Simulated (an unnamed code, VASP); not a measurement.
# Be3CdS4 at 4 levels of theory: results, times and hardware

The system is a crystal of composition Be3CdS4. A run at the HSE06 level (8 atoms, 4×4×4 k mesh) took 38 s in the unnamed code, on one NVIDIA H100 GPU and 2 threads of an AMD EPYC 7R13 (Zen 3).

Cell: 8 atoms, space group I-42m, edges of 6.223 Å, angles of 131.1°, 131.1° and 71.7°, 16.74 Å³ per atom. Single points with forces, stress and bands on a path, run with the unnamed code. Settings: no spin polarisation.

| Method | Basis | k mesh | Gap (eV) | Pressure (GPa) | Largest force (eV/Å) | Wall time | Hardware | Notes |
| --- | --- | --- | --- | --- | --- | --- | --- | --- |
| PBE | PAW, 420 eV | 8×8×8 | 3.19 | 0.8 | 0.094 | 16 s | 2 threads, AMD EPYC 7R13 (Zen 3) | also fields on a grid |
| r²SCAN | PAW, 500 eV | 8×8×8 | 3.61 | 0.0 | 0.004 | 19 s | 2 threads, AMD EPYC 7R13 (Zen 3) |  |
| HSE06 | PAW, 420 eV | 4×4×4 | 4.11 | −0.5 | 0.019 | 38 s | 1 × NVIDIA H100 + 2 threads, AMD EPYC 7R13 (Zen 3) |  |
| PBE0 | PAW, 420 eV | 4×4×4 | 4.82 | −0.6 | 0.009 | 38 s | 1 × NVIDIA H100 + 2 threads, AMD EPYC 7R13 (Zen 3) |  |

No ratio to PBE is drawn for r²SCAN, HSE06 or PBE0, since the runs differ in hardware or settings.

Starting cell: 8 atoms, space group I-42m, edges of 6.244 Å, angles of 131.1°, 131.1° and 71.6°, 16.89 Å³ per atom. Relaxation of cell and atoms, computed with VASP 6.6.1. Settings: plane waves to 600 eV with PAW (Be, Cd, S); a 6×6×6 k mesh; no spin polarisation; r²SCAN with 1 MPI rank on an Intel Xeon. Result: relaxed volume 16.80 Å³/atom, gap 3.62 eV.

r²SCAN includes a first step with PBE.

Each step of the r²SCAN (VASP) run was launched with `mpirun -np 1 vasp_std > vasp.out`.

Times are wall-clock times, each measured once on a host shared with other jobs, which makes it rough. Other jobs may have used the GPU too. The times of the unnamed code are those of a development build of December 2026. Gaps are read on the k mesh, which can miss the band edges. The results hold for the settings shown, and need not be converged.
